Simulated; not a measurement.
Zr2WCTeSeO2 at 2 levels of theory: results, times and hardware

The system is an interface cell of composition Zr2WCTeSeO2. A run at the HSE06 level (8 atoms, 6×6×1 k mesh) finished in 1.8 min, on 2 threads of an Arm Neoverse V2. Every run below took under five minutes.

Cell: 8 atoms, edges of 3.315, 3.315 and 26.280 Å, angles of 90°, 90° and 120°. Single points, run with an electronic-structure code. Settings: plane waves to 420 eV with PAW (an earlier set); no spin polarisation. Each one ran with 2 threads of an Arm Neoverse V2.

Method  k mesh   Gap (eV)  Largest force (eV/Å)  Wall time  Notes
PBEsol  12×12×1  0.64      0.052                 21 s       also forces
HSE06   6×6×1    1.17      –                     1.8 min    also fields on a grid

No cost ratio is given, since the runs differ in settings.

The HSE06 run was launched with:
    dft run input.yaml --threads 2 --pin off --max-ram 5120MiB --backend cpu --events-out ev --progress --plain --runs-dir out

Times are wall-clock times, each measured once on a shared host, where other jobs can slow it. The times of the program are those of a development build of December 2026. Gaps lie between the cell's highest filled and lowest empty level on the k mesh. Results belong to these settings; their convergence is not shown here.
